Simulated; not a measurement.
# C5H9BS2 at 2 levels of theory: results, times and hardware

C5H9BS2 (SMILES C=C(C)B1SCCS1) has 17 atoms, and is taken here as neutral and with spin multiplicity 3, which need not be its ground state. A run at the PBE0/def2-SVPD level (246 basis functions) finished in 19 s, on 4 threads of an Arm Neoverse V1. Every run below took under a minute.

Neighbour distances include: C–S 1.85 Å, B–S 1.81 to 1.82 Å, C–C 1.35 to 1.52 Å, B–C 1.56 Å. Single point, run with an electronic-structure code. Settings: def2-SVPD (246 functions); unrestricted. PBE0 took 19 s on 4 threads of an Arm Neoverse V1. Result: energy −1016.17534 hartree.

Another geometry was used too. Neighbour distances include: C–S 1.84 Å, B–S 1.80 Å, C–C 1.34 to 1.51 Å, B–C 1.55 Å. Single point, run with an electronic-structure code. Settings: def2-SVP (165 functions); unrestricted; no search from other starts. r²SCAN-D4 took 5.7 s on 4 threads of an Arm Neoverse V1. Result: energy −1016.51809 hartree.

The PBE0/def2-SVPD run was launched with `dft run input.yaml --threads 4 --pin off --max-ram 7830MiB --events-out events.jsonl --progress --plain --runs-dir runs`.

Each time is the wall time of a single run on a shared host, where other jobs can slow it. The program was a development build of December 2026, and later builds may differ in speed. Unless noted, its times include a search for a lower state from other starts. The results hold for the settings shown, and need not be converged.
